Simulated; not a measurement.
# The cost of calculations on Si2N3H8OF

Si2N3H8OF (SMILES N[SiH](O)N[SiH](N)F) has 15 atoms, and is taken here as neutral and with spin multiplicity 1. A run at the CCSD(T)/def2-TZVPP level (351 basis functions) needed 12 s, on one NVIDIA H100 GPU and 2 threads of an AMD EPYC 7R13 (Zen 3). Every run below took under a minute.

Neighbour distances include: Si–F 1.60 Å, Si–O 1.63 Å, Si–N 1.70 to 1.74 Å, Si–H 1.48 Å. Single points, computed with an electronic-structure code. Each run used one NVIDIA H100 GPU and 2 threads of an AMD EPYC 7R13 (Zen 3).

| Method | Basis | Energy (hartree) | Correlation energy (hartree) | HOMO–LUMO gap (eV) | Dipole (D) | Wall time | Notes |
| --- | --- | --- | --- | --- | --- | --- | --- |
| PBE-D4 | def2-TZVPP (351 functions) | −922.89686 | – | 5.98 | 3.07 | 3.5 s | also forces |
| r²SCAN-D4 | def2-TZVPP (351 functions) | −923.35513 | – | 6.97 | 3.12 | 3.8 s | also forces |
| B3LYP-D4 | def2-TZVPP (351 functions) | −923.63624 | – | 7.69 | 3.13 | 3.0 s | also forces |
| PBE0-D4 | def2-TZVPP (351 functions) | −922.96701 | – | 8.31 | – | 3.2 s |  |
| ωB97X-V | def2-TZVPP (351 functions) | −923.36660 | – | 12.68 | – | 4.2 s |  |
| B2PLYP | def2-TZVPP (351 functions) | −923.10479 | – | – | – | 2.7 s | 15 frozen orbitals |
| MP2 | def2-QZVPP (665 functions) | −922.14807 | −1.47918 | – | – | 4.6 s | 15 frozen orbitals |
| CCSD(T) | def2-TZVPP (351 functions) | −922.09111 | −1.45836 | – | – | 12 s | 15 frozen orbitals |

No ratio to PBE-D4/def2-TZVPP is drawn for the higher levels, because of different settings or a GPU on a shared host.

The CCSD(T)/def2-TZVPP run was launched with `dft run in.yaml --threads 2 --pin off --events-out ev --progress --plain --max-ram 22528MiB --backend cuda --devices 0, --max-vram 18GiB`.

Times are wall-clock times, each measured once on a host shared with other jobs, which makes it rough. Other jobs may have used the GPU too. The times of the program are those of a development build of December 2026. Unless noted, its times include a search for a lower state from other starts. Results belong to these settings; their convergence is not shown here.
